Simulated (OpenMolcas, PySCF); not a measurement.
How long does ωB97X take for C4H8O?

C4H8O has 13 atoms, and is taken here with a charge of −1 and with spin multiplicity 2. A run at the ωB97X-D3(BJ)/ma-def2-TZVP level (223 basis functions) needed 52 s in PySCF, on 1 thread of an Arm Neoverse N1.

Neighbour distances: C–O 1.20 Å, C–C 1.50 to 1.53 Å, C–H 1.10 to 1.12 Å. Single point, run with PySCF 2.14.0 (with in-house routines). Settings: ma-def2-TZVP (223 functions); unrestricted; density fitting. ωB97X-D3(BJ) took 52 s on 1 thread of an Arm Neoverse N1. Result: energy −232.61194 hartree.

The highest filled level lies above zero in at least one run, where the extra charge is then held only by the finite basis.

Another geometry was used too. Neighbour distances: C–O 1.20 Å, C–C 1.50 to 1.52 Å, C–H 1.09 to 1.11 Å. Single point, run with OpenMolcas 26.06. Settings: ANO-S-VDZ (61 functions); unrestricted HF. Result: energy −230.82452 hartree.

The highest filled level lies above zero in at least one run, where the extra charge is then held only by the finite basis.

Times are wall-clock times, each measured once on a host shared with other jobs, which makes it rough. The results hold for the settings shown, and need not be converged.
